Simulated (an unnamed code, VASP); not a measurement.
# How long does HSE06 take for BaZrO3?

The system is a periodic cell of composition BaZrO3. A run at the HSE06 level (40 atoms, 1×1×1 k mesh) finished in 2.2 min in VASP, on one NVIDIA H100 GPU and 1 MPI rank on an AMD EPYC 7R13 (Zen 3).

Cell: 40 atoms, edges of 8.353 Å, angles of 90°, 14.57 Å³ per atom. Single point with forces and stress, run with VASP 6.6.1. Settings: plane waves to 520 eV with PAW (Ba_sv, O, Zr_sv); a 1×1×1 k mesh; no spin polarisation. HSE06 (PRECFOCK = Fast) took 2.2 min on one NVIDIA H100 GPU and 1 MPI rank on an AMD EPYC 7R13 (Zen 3). Result: gap 4.65 eV, pressure 3.9 GPa, largest force 0.054 eV/Å.

The time of HSE06 includes a first step with PBE, which took 29 s.

Starting cell: 40 atoms, edges of 8.355 Å, angles of 90°, 14.58 Å³ per atom. Relaxation of the atoms and part of the cell, computed with the unnamed code. Further output: populations. Settings: plane waves to 420 eV with PAW; a 1×1×1 shifted k mesh; no spin polarisation; symmetry off; PBEsol. Result: relaxed volume 14.57 Å³/atom, gap 4.05 eV.

Each step of the HSE06 run was launched with `mpirun -np 1 vasp_gam > vasp.out`.

Times are wall-clock times, each measured once on a shared host, where other jobs can slow it. Other jobs may have used the GPU too. Gaps are read on the k mesh, which can miss the band edges. The 1×1×1 mesh is coarse, and a denser one would cost more. Results belong to these settings; their convergence is not shown here.
